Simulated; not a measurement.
# What PBE and CCSD(T) cost for BH3Te

BH3Te has 5 atoms, and is taken here with a charge of +1 and with spin multiplicity 2. A run at the CCSD(T)/def2-TZVPP level (123 basis functions) finished in 33 s, on 2 threads of an Arm Neoverse V1. Every run below took under a minute.

Neighbour distances: B–Te 2.10 Å, Te–H 1.66 Å, B–H 1.19 Å. Single points, computed with an electronic-structure code. Settings: unrestricted; core potential. Each run used 2 threads of an Arm Neoverse V1.

| Method | Basis | Energy (hartree) | Correlation energy (hartree) | Wall time | Notes |
| --- | --- | --- | --- | --- | --- |
| PBE-D4 | def2-TZVPP (123 functions) | −294.26989 | – | 2.4 s |  |
| r²SCAN-D4 | def2-TZVPP (123 functions) | −294.41087 | – | 4.5 s |  |
| B3LYP-D4 | def2-TZVPP (123 functions) | −294.42843 | – | 2.2 s |  |
| PBE0-D4 | def2-TZVPP (123 functions) | −294.29907 | – | 2.1 s |  |
| ωB97M-V | def2-TZVPP (123 functions) | −294.27444 | – | 8.0 s |  |
| B2PLYP | def2-TZVPP (123 functions) | −294.12068 | – | 3.6 s | 5 frozen orbitals |
| MP2 | def2-QZVPP (229 functions) | −293.82698 | −0.69590 | 8.0 s | 5 frozen orbitals |
| CCSD(T) | def2-TZVPP (123 functions) | −293.67651 | −0.54872 | 33 s | 5 frozen orbitals |

No ratio to PBE-D4/def2-TZVPP is drawn for the higher levels, because of different settings or searches for a lower state.

The CCSD(T)/def2-TZVPP run was launched with `dft run in.yaml --threads 2 --pin off --events-out ev --progress --plain --max-ram 4352MiB`.

Each time is the wall time of a single run on a shared host, where other jobs can slow it. The program was a development build of December 2026, and later builds may differ in speed. Unless noted, its times include a search for a lower state from other starts. Results belong to these settings; their convergence is not shown here.
